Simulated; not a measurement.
# How long does CCSDT(Q) take for C2Si?

C2Si has 3 atoms, and is taken here as neutral and with spin multiplicity 1. A run at the CCSDT(Q)/cc-pVTZ level (94 basis functions) needed 37 s, on one NVIDIA H100 GPU and 2 threads of an AMD EPYC 7R13 (Zen 3). Every run below took under a minute.

Neighbour distances: Si–C 1.84 Å, C–C 1.26 Å. Single points, computed with an electronic-structure code.

| Method | Basis | Energy (hartree) | Correlation energy (hartree) | Dipole (D) | Wall time | Hardware | Notes |
| --- | --- | --- | --- | --- | --- | --- | --- |
| PBE | cc-pVTZ (94 functions) | −365.31325 | – | – | 1.9 s | 1 thread, AMD EPYC 7R13 (Zen 3) | unrestricted |
| r²SCAN | cc-pVTZ (94 functions) | −365.48032 | – | 2.16 | 5.5 s | 1 thread, AMD EPYC 7R13 (Zen 3) | unrestricted; also forces |
| HF | cc-pVTZ (94 functions) | −364.53479 | – | – | 6.0 s | 1 thread, AMD EPYC 7R13 (Zen 3) | unrestricted |
| B3LYP | cc-pVTZ (94 functions) | −365.57778 | – | – | 3.0 s | 1 thread, AMD EPYC 7R13 (Zen 3) | unrestricted |
| PBE0 | cc-pVTZ (94 functions) | −365.33683 | – | 2.31 | 3.2 s | 1 thread, AMD EPYC 7R13 (Zen 3) | unrestricted; also forces |
| ωB97M-V | cc-pVTZ (94 functions) | −365.52958 | – | 2.54 | 7.0 s | 1 thread, AMD EPYC 7R13 (Zen 3) | unrestricted; also forces |
| B2PLYP | cc-pVTZ (94 functions) | −365.37878 | – | – | 5.5 s | 1 thread, AMD EPYC 7R13 (Zen 3) | 7 frozen orbitals; unrestricted |
| RPA@PBE | cc-pVTZ (94 functions) | −365.12173 | −0.61557 | – | 3.6 s | 1 thread, AMD EPYC 7R13 (Zen 3) | 7 frozen orbitals; unrestricted |
| CCSD(T) | cc-pVTZ (94 functions) | −364.94703 | −0.41298 | – | 14 s | 1 thread, AMD EPYC 7R13 (Zen 3) | 7 frozen orbitals; also forces |
| CCSD(T) | def2-QZVPP (184 functions) | −364.97843 | −0.43384 | – | 23 s | 1 thread, Arm Neoverse V1 | 7 frozen orbitals |
| CCSDT(Q) | cc-pVTZ (94 functions) | −364.94973 | −0.41492 | – | 37 s | 1 × NVIDIA H100 + 2 threads, AMD EPYC 7R13 (Zen 3) | 7 frozen orbitals; unrestricted |
| CCSDTQ | cc-pVDZ (46 functions) | −364.85234 | −0.35059 | – | 56 s | 1 × NVIDIA H100 + 2 threads, AMD EPYC 7R13 (Zen 3) | 7 frozen orbitals |

No ratio to PBE/cc-pVTZ is drawn for the higher levels, because of different hardware or settings or searches for a lower state. ⟨S²⟩ of the unrestricted determinant reaches 0.21, against 0.00 for a pure spin state. The T1 diagnostic reaches 0.058, so coupled cluster is less dependable here than usual. A busy host probably lengthened the runs of B3LYP/cc-pVTZ and CCSDTQ/cc-pVDZ.

Neighbour distances at the start: Si–C 1.83 Å, C–C 1.27 Å. Geometry optimisations, run with an electronic-structure code. Settings: cc-pV(T+d)Z (99 functions).

| Method | Energy (hartree) | Correlation energy (hartree) | Dipole (D) | Wall time | Hardware | Notes |
| --- | --- | --- | --- | --- | --- | --- |
| LDA | −363.70096 | – | 2.15 | 0.85 s | 4 threads, Intel Xeon 6975P-C (Granite Rapids) |  |
| r²SCAN | −365.48254 | – | 2.20 | 15 s | 4 threads, Arm Neoverse V1 |  |
| B3LYP | −365.58022 | – | 2.44 | 2.3 s | 4 threads, Intel Xeon 6975P-C (Granite Rapids) |  |
| B2PLYP | −365.38116 | – | – | 8.6 s | 4 threads, Arm Neoverse V2 | 7 frozen orbitals |
| MP2 | −364.90919 | −0.37437 | – | 5.4 s | 4 threads, Intel Xeon Platinum 8259CL (Cascade Lake) | 7 frozen orbitals |
| CCSD(T) | −364.94975 | −0.41484 | – | 28 s | 4 threads, Intel Xeon Platinum 8488C (Sapphire Rapids) | 7 frozen orbitals |

No ratio to LDA is drawn for the higher levels, because of different hardware or settings or possibly different numbers of steps.

The CCSDT(Q)/cc-pVTZ run was launched with `dft run in.yaml --threads 2 --pin off --events-out ev --progress --plain --max-ram 24576MiB --backend cuda --devices 0, --max-vram 18GiB`.

Each time is the wall time of a single run on a host shared with other jobs, which makes it rough. Other jobs may have used the GPU too. The times of the program are those of a development build of December 2026. Unless noted, its times include a search for a lower state from other starts. The results hold for the settings shown, and need not be converged.
